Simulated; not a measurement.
# What HF and r²SCAN cost for BSi3H6Cl

BSi3H6Cl has 11 atoms, and is taken here as neutral and with spin multiplicity 1. A run at the r²SCAN-D4/def2-SVP level (116 basis functions) took 2.1 s, on 2 threads of an Intel Xeon Platinum 8259CL (Cascade Lake). Every run below took under ten seconds.

Neighbour distances include: Si–Cl 2.08 Å, Si–Si 2.33 to 2.34 Å, B–Si 2.03 Å, Si–H 1.47 to 1.50 Å. Single points, run with an electronic-structure code. Each one ran with 2 threads of an Intel Xeon Platinum 8259CL (Cascade Lake).
- r²SCAN-D4 (def2-SVP, 116 functions; no search from other starts): 2.1 s; energy −1356.55434 hartree, HOMO–LUMO gap 2.28 eV
- HF (STO-3G, 47 functions): 0.38 s; energy −1339.24320 hartree

No ratio is drawn from the two times, since the runs differ in settings.

The r²SCAN-D4/def2-SVP run was launched with `dft run input.yaml --threads 2 --pin off --max-ram 4350MiB --events-out events.jsonl --progress --plain --runs-dir runs`.

Times are wall-clock times, each measured once on a host shared with other jobs, which makes it rough. The program was a development build of December 2026, and later builds may differ in speed. Unless noted, its times include a search for a lower state from other starts. Results belong to these settings; their convergence is not shown here.
